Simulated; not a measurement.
# Timings for CH3AlCl: PBE, CCSD(T) and more

CH3AlCl has 6 atoms, and is taken here as neutral and with spin multiplicity 2. A run at the CCSD(T)/def2-TZVPP level (157 basis functions) finished in 47 s, on 2 threads of an Intel Xeon Platinum 8488C (Sapphire Rapids). Every run below took under a minute.

Neighbour distances: Al–Cl 2.10 Å, Al–C 1.86 Å, C–H 1.09 Å, H–H 0.76 Å. No bond of normal length joins CHAlCl and H2, which come within 2.33 Å. Single points, computed with an electronic-structure code. Settings: def2-TZVPP (157 functions); unrestricted. Each one ran with 2 threads of an Intel Xeon Platinum 8488C (Sapphire Rapids).
- PBE-D4: 2.9 s; energy −742.08916 hartree
- r²SCAN-D4: 11 s; energy −742.38992 hartree
- B3LYP-D4: 6.5 s; energy −742.51643 hartree
- PBE0-D4: 7.0 s; energy −742.15124 hartree
- ωB97M-V: 9.5 s; energy −742.39571 hartree
- CCSD(T) (11 frozen orbitals): 47 s; energy −741.45027 hartree, correlation energy −0.45273 hartree

No ratio to PBE-D4 is drawn for the higher levels, because of different settings or searches for a lower state. ⟨S²⟩ of the unrestricted determinant reaches 1.59, against 0.75 for a pure spin state. The T1 diagnostic reaches 0.053, so coupled cluster is less dependable here than usual.

The CCSD(T) run was launched with `dft run in.yaml --threads 2 --pin off --events-out ev --progress --plain --max-ram 4352MiB`.

Times are wall-clock times, each measured once on a shared host, where other jobs can slow it. The program was a development build of December 2026, and later builds may differ in speed. Unless noted, its times include a search for a lower state from other starts. The results hold for the settings shown, and need not be converged.
